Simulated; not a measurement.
# Timings for Na8H7: PBE, CCSD(T) and more

Na8H7 has 15 atoms, and is taken here with a charge of +1 and with spin multiplicity 1. A run at the CCSD(T)/def2-SVP level (155 basis functions) finished in 2.7 min, on 4 threads of an Arm Neoverse V2, building on an earlier run. Every run below took under five minutes.

Neighbour distances: Na–Na 3.04 to 4.14 Å, Na–H 1.92 to 2.29 Å. Single points, computed with an electronic-structure code. Settings: no search from other starts; started from an earlier run. Each one ran with 4 threads of an Arm Neoverse V2.

| Method | Basis | Energy (hartree) | Correlation energy (hartree) | HOMO–LUMO gap (eV) | Wall time | Notes |
| --- | --- | --- | --- | --- | --- | --- |
| PBE-D4 | def2-TZVP (298 functions) | −1301.47003 | – | 2.16 | 7.5 s | also forces |
| r²SCAN-D4 | def2-TZVP (298 functions) | −1302.17283 | – | 3.21 | 17 s |  |
| HSE06-D4 | def2-TZVP (298 functions) | −1301.55430 | – | 3.12 | 12 s |  |
| PBE0-D4 | def2-TZVP (298 functions) | −1301.59782 | – | 3.83 | 13 s |  |
| ωB97M-V | def2-TZVP (298 functions) | −1302.26955 | – | 6.74 | 37 s |  |
| MP2 | def2-TZVP (298 functions) | −1300.26170 | −1.47345 | – | 11 s | 8 frozen orbitals |
| CCSD(T) | def2-SVP (155 functions) | −1298.53302 | −0.21654 | – | 2.7 min | 8 frozen orbitals |

No ratio to PBE-D4/def2-TZVP is drawn for the higher levels, since the runs differ in settings.

The CCSD(T)/def2-SVP run was launched with `dft run in.yaml --threads 4 --pin off --events-out ev --progress --plain --max-ram 4787MiB`.

Times are wall-clock times, each measured once on a host shared with other jobs, which makes it rough. The times of the program are those of a development build of December 2026. The results hold for the settings shown, and need not be converged.
